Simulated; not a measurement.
# C3H6BFSi: results and run times by method

C3H6BFSi (SMILES FC1=C[SiH2]BC1) has 12 atoms, and is taken here as neutral and with spin multiplicity 1. A run at the CCSD(T)/def2-TZVPP level (281 basis functions) took 4.9 min, on 4 threads of an Arm Neoverse V1. Every run below took under ten minutes.

Neighbour distances include: Si–C 1.86 Å, B–Si 2.02 Å, C–F 1.34 Å, C–C 1.33 to 1.50 Å. Single points, computed with an electronic-structure code. Each run used 4 threads of an Arm Neoverse V1.

| Method | Basis | Energy (hartree) | Correlation energy (hartree) | HOMO–LUMO gap (eV) | Dipole (D) | Wall time | Notes |
| --- | --- | --- | --- | --- | --- | --- | --- |
| PBE-D4 | def2-TZVPP (281 functions) | −531.73815 | – | 3.15 | 0.98 | 3.3 s | also forces |
| r²SCAN-D4 | def2-TZVPP (281 functions) | −532.02093 | – | 3.67 | 1.04 | 6.5 s | also forces |
| B3LYP-D4 | def2-TZVPP (281 functions) | −532.22095 | – | 4.88 | 1.08 | 6.5 s | also forces |
| PBE0-D4 | def2-TZVPP (281 functions) | −531.78760 | – | 5.29 | – | 3.8 s |  |
| ωB97X-V | def2-TZVPP (281 functions) | −532.05979 | – | 9.79 | – | 11 s |  |
| B2PLYP | def2-TZVPP (281 functions) | −531.86447 | – | – | – | 8.0 s | 10 frozen orbitals |
| MP2 | def2-QZVPP (535 functions) | −531.24574 | −1.00763 | – | – | 36 s | 10 frozen orbitals |
| CCSD(T) | def2-TZVPP (281 functions) | −531.24617 | −1.02734 | – | – | 4.9 min | 10 frozen orbitals |

With matching settings and hardware, r²SCAN-D4/def2-TZVPP took about 2.0 times as long as PBE-D4/def2-TZVPP, and B3LYP-D4/def2-TZVPP about 2.0 times. No ratio to PBE-D4/def2-TZVPP is drawn for the other higher levels, since the runs differ in settings.

The CCSD(T)/def2-TZVPP run was launched with `dft run in.yaml --threads 4 --pin off --events-out ev --progress --plain --max-ram 10444MiB`.

Times are wall-clock times, each measured once on a shared host, where other jobs can slow it. The times of the program are those of a development build of December 2026. Unless noted, its times include a search for a lower state from other starts. The results hold for the settings shown, and need not be converged.
